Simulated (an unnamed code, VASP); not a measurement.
The cost of calculations on K2BrCl

The system is a crystal of composition K2BrCl. A relaxation of cell and atoms at the r²SCAN+rVV10 level (8 atoms, 4×4×4 k mesh) needed 3.1 h in VASP, with 1 MPI rank on an Intel Xeon.

Starting cell: 8 atoms, space group Cmcm, edges of 6.314, 6.314 and 7.889 Å, angles of 90°, 90° and 97.8°, 38.95 Å³ per atom. Relaxation of cell and atoms, computed with VASP 6.6.1. Settings: plane waves to 550 eV with PAW (Br, Cl, K_sv); a 4×4×4 k mesh; no spin polarisation. r²SCAN+rVV10 took 3.1 h with 1 MPI rank on an Intel Xeon. Result: relaxed volume 36.48 Å³/atom, gap 4.18 eV.

The time of r²SCAN+rVV10 includes a first relaxation with PBE, which took 33 min.

Starting cell: 8 atoms, space group Cmcm, edges of 6.650, 6.650 and 6.230 Å, angles of 90°, 90° and 77.5°, 33.63 Å³ per atom. Relaxation of cell and atoms, run with the unnamed code. Settings: plane waves to 420 eV with PAW; a 4×4×4 k mesh; no spin polarisation; PBEsol. Result: relaxed volume 34.94 Å³/atom, gap 3.89 eV.

Each step of the r²SCAN+rVV10 run was launched with:
    mpirun -np 1 vasp_std > vasp.out

Each time is the wall time of a single run on a host shared with other jobs, which makes it rough. Gaps are read on the k mesh, which can miss the band edges. Results belong to these settings; their convergence is not shown here.
